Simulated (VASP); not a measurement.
# Timings for Sr2MgIrO6: PBEsol and r²SCAN

The system is a crystal of composition Sr2MgIrO6. A relaxation of cell and atoms at the r²SCAN level (10 atoms, 5×5×5 k mesh) needed 43 min in VASP, with 1 MPI rank on an Intel Xeon (Emerald Rapids).

Starting cell: 10 atoms, space group Fm-3m, edges of 5.638 Å, angles of 60°, 12.67 Å³ per atom. Relaxations of cell and atoms, computed with VASP 6.6.1. Further output: populations. Settings: spin-polarised.

| Method | Basis | k mesh | Relaxed volume (Å³/atom) | Gap (eV) | Net moment (μB) | Wall time | Hardware |
| --- | --- | --- | --- | --- | --- | --- | --- |
| PBEsol | PAW (Ir, Mg, O, Sr_sv), 600 eV | 6×6×6 | 12.12 | none | 0.00 | 23 min | 1 MPI rank, AMD EPYC (Zen 4) |
| r²SCAN | PAW (Ir, Mg, O, Sr_sv), 660 eV | 5×5×5 | 12.31 | – | 2.86 | 43 min | 1 MPI rank, Intel Xeon (Emerald Rapids) |

No ratio is drawn from the two times, since the runs differ in hardware and settings. The time of r²SCAN includes a first relaxation with PBE, which took 8.9 min.

Each step of the r²SCAN run was launched with `mpirun -np 1 vasp_std > vasp.out`.

Each time is the wall time of a single run on a shared host, where other jobs can slow it. Results belong to these settings; their convergence is not shown here.
